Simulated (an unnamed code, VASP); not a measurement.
# How long does r²SCAN take for BaSr3O4?

The system is a crystal of composition BaSr3O4. A relaxation of cell and atoms at the r²SCAN+rVV10 level (8 atoms, 6×6×6 k mesh) finished in 35 min in VASP, with 1 MPI rank on an Intel Xeon.

Starting cell: 8 atoms, space group Im-3m, edges of 5.435 Å, angles of 109.5°, 15.45 Å³ per atom. Relaxation of cell and atoms, computed with VASP 6.6.1. Settings: plane waves to 660 eV with PAW (Ba_sv, O, Sr_sv); a 6×6×6 k mesh; no spin polarisation. r²SCAN+rVV10 took 35 min with 1 MPI rank on an Intel Xeon. Result: relaxed volume 15.90 Å³/atom, gap 2.87 eV.

The time of r²SCAN+rVV10 includes a first relaxation with PBE, which took 4.0 min.

Starting cell: 8 atoms, space group P1, edges of 5.403, 5.412 and 5.426 Å, angles of 110.1°, 109.4° and 108.5°, 15.35 Å³ per atom. Relaxation of cell and atoms, computed with the unnamed code. Settings: plane waves to 420 eV with PAW; a 4×4×4 k mesh; no spin polarisation; PBEsol. Result: relaxed volume 17.83 Å³/atom, gap 2.39 eV.

Each step of the r²SCAN+rVV10 run was launched with `mpirun -np 1 vasp_std > vasp.out`.

Times are wall-clock times, each measured once on a host shared with other jobs, which makes it rough. Gaps are read on the k mesh, which can miss the band edges. The results hold for the settings shown, and need not be converged.
